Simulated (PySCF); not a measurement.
# ThH5O at 2 levels of theory: results, times and hardware

ThH5O has 7 atoms, and is taken here with a charge of +1 and with spin multiplicity 1. A run at the ωB97X level (126 basis functions) needed 15 s in PySCF, on 2 threads of an Intel Xeon Platinum 8488C (Sapphire Rapids), building on an earlier run. Every run below took under a minute.

Neighbour distances: Th–O 2.49 Å, Th–H 2.01 Å, O–H 0.97 Å. Single points with forces, run with PySCF 2.14.0. Settings: Th Stuttgart RSC 1997 with ECP60, H def2-SVP, O def2-SVP (126 functions); density fitting; started from an earlier run. Each one ran with 2 threads of an Intel Xeon Platinum 8488C (Sapphire Rapids).
- revPBE: 15 s; energy −485.55941 hartree, HOMO–LUMO gap 3.24 eV
- ωB97X: 15 s; energy −485.48905 hartree, HOMO–LUMO gap 10.25 eV

No cost ratio is given, because of a start from an earlier run.

The ωB97X run was launched with `OMP_NUM_THREADS=2 python run.py`.

Times are wall-clock times, each measured once on a host shared with other jobs, which makes it rough. The results hold for the settings shown, and need not be converged.
